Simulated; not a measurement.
Timings for C3H4F2O2: r²SCAN, CCSD(T) and more

C3H4F2O2 (SMILES O=C(O)CC(F)F) has 11 atoms, and is taken here as neutral and with spin multiplicity 1. A run at the CCSD(T)/def2-SVP level (118 basis functions) finished in 29 s, on 2 threads of an Arm Neoverse V1.

Neighbour distances include: C–F 1.37 Å, C–O 1.22 to 1.35 Å, C–C 1.52 Å, O–H 0.98 Å. Single points, computed with an electronic-structure code. Each run used 2 threads of an Arm Neoverse V1.

Method   Basis                       Energy (hartree)  Correlation energy (hartree)  Wall time  Notes
MP2      def2-TZVPP (273 functions)  −466.20679        −1.44882                      9.0 s      7 frozen orbitals
CCSD(T)  def2-SVP (118 functions)    −465.38878        −1.19574                      29 s       7 frozen orbitals

No cost ratio is given, since the runs differ in settings.

Another geometry was used too. Neighbour distances include: C–F 1.35 Å, C–O 1.20 to 1.34 Å, C–C 1.52 Å, O–H 0.97 Å. Single point, computed with an electronic-structure code. Settings: def2-SVP (118 functions); no search from other starts. r²SCAN-D4 took 2.4 s on 2 threads of an Arm Neoverse V1. Result: energy −466.30232 hartree.

The CCSD(T)/def2-SVP run was launched with:
    dft run input.yaml --threads 2 --pin off --max-ram 4350MiB --events-out events.jsonl --progress --plain --runs-dir runs

Each time is the wall time of a single run on a shared host, where other jobs can slow it. The program was a development build of December 2026, and later builds may differ in speed. Unless noted, its times include a search for a lower state from other starts. Results belong to these settings; their convergence is not shown here.
